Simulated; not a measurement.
# Timings for Mo17Te37: PBE, HSE06 and more

The system is a supercell of composition Mo17Te37 with a charge of −1 per cell. A run at the HSE06 level (54 atoms, 1×1×1 shifted k mesh) finished in 2.3 min, on one NVIDIA H100 GPU and 2 threads of an AMD EPYC 7R13 (Zen 3), building on an earlier run. Every run below took under five minutes.

Cell: 54 atoms, edges of 10.419, 10.419 and 13.773 Å, angles of 90°, 90° and 120°, 23.98 Å³ per atom. Single points with forces, computed with an electronic-structure code. Settings: a 1×1×1 shifted k mesh; spin-polarised; total moment held. Each one ran with one NVIDIA H100 GPU and 2 threads of an AMD EPYC 7R13 (Zen 3).

| Method | Basis | Gap (eV) | Largest force (eV/Å) | Net moment (μB) | Wall time | Notes |
| --- | --- | --- | --- | --- | --- | --- |
| PBE | PAW (an earlier set), 550 eV | 0.23 | 0.011 | 1.00 | 6.9 s |  |
| r²SCAN | PAW (an earlier set), 500 eV | 0.42 | 0.356 | 1.00 | 16 s |  |
| HSE06 | PAW (an earlier set), 420 eV | – | 0.591 | – | 2.3 min | started from an earlier run; also populations, field gradients and analysis of states |

No ratio to PBE is drawn for r²SCAN or HSE06, since the runs differ in settings. At one k point in this cell, the results of HSE06 may be off.

Each time is the wall time of a single run on a shared host, where other jobs can slow it. Other jobs may have used the GPU too. The program was a development build of December 2026, and later builds may differ in speed. With spin, its times can include a search for a lower state. Gaps lie between the cell's highest filled and lowest empty level on the k mesh. Results belong to these settings; their convergence is not shown here.
